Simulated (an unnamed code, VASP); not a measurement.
# What PBE and r²SCAN cost for Li2BBiO4

The system is a periodic cell of composition Li2BBiO4. A run at the r²SCAN level (32 atoms, 2×4×5 k mesh) took 2.7 min in the unnamed code, on 1 thread of an Arm Neoverse V2.

Cell: 32 atoms, space group Pnma, edges of 10.505, 6.672 and 4.939 Å, angles of 90°, 10.82 Å³ per atom. Single points with forces, stress, populations and field gradients, run with the unnamed code. Settings: a 2×4×5 k mesh; no spin polarisation. Each run used 1 thread of an Arm Neoverse V2.

| Method | Basis | Gap (eV) | Pressure (GPa) | Largest force (eV/Å) | Wall time | Notes |
| --- | --- | --- | --- | --- | --- | --- |
| PBE | PAW, 420 eV | 2.18 | −0.5 | 0.134 | 73 s |  |
| r²SCAN | PAW, 500 eV | 2.51 | −4.4 | 0.292 | 2.7 min | also fields on a grid |

No ratio is drawn from the two times, since the runs differ in settings.

The cell is the same as above. Single point with forces, stress and field gradients, computed with VASP 6.6.1. Settings: plane waves to 720 eV with PAW (B, Bi_d, Li_sv, O); a 2×4×5 k mesh; no spin polarisation. r²SCAN result: gap 2.50 eV, pressure −4.2 GPa, largest force 0.226 eV/Å.

The r²SCAN (unnamed code) run was launched with `dft run input.yaml --threads 1 --pin off --max-ram 2560MiB --backend cpu --events-out ev --progress --plain --runs-dir out`.

Times are wall-clock times, each measured once on a host shared with other jobs, which makes it rough. The times of the unnamed code are those of a development build of December 2026. Gaps are read on the k mesh, which can miss the band edges. The results hold for the settings shown, and need not be converged.
